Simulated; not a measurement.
# Timings for BSi2H5O: HF and PBE0

BSi2H5O has 9 atoms, and is taken here as neutral and with spin multiplicity 1. A geometry optimisation at the PBE0-D4/6-31G* level (78 basis functions) took 57 s, on 1 thread of an Arm Neoverse V1.

Neighbour distances at the start: Si–O 1.77 Å, B–Si 1.91 to 2.00 Å, B–O 1.48 Å, Si–H 1.43 to 1.51 Å. Geometry optimisation, computed with an electronic-structure code. Settings: 6-31G* (78 functions). PBE0-D4 took 57 s on 1 thread of an Arm Neoverse V1. Result: energy −681.67088 hartree, dipole 1.02 D.

Neighbour distances at the start: Si–O 1.84 Å, B–Si 1.95 to 2.01 Å, B–O 1.34 Å, Si–H 1.50 to 1.51 Å. Geometry optimisation, run with an electronic-structure code. Settings: def2-SVPD (131 functions). HF took 35 s on 1 thread of an Arm Neoverse V2. Result: energy −680.06906 hartree, dipole 1.36 D.

The PBE0-D4/6-31G* run was launched with `dft run input.yaml --threads 1 --pin off --max-ram 2048MiB --backend cpu --events-out ev --progress --plain --runs-dir out`.

Each time is the wall time of a single run on a host shared with other jobs, which makes it rough. The times of the program are those of a development build of December 2026. Unless noted, its times include a search for a lower state from other starts. The results hold for the settings shown, and need not be converged.
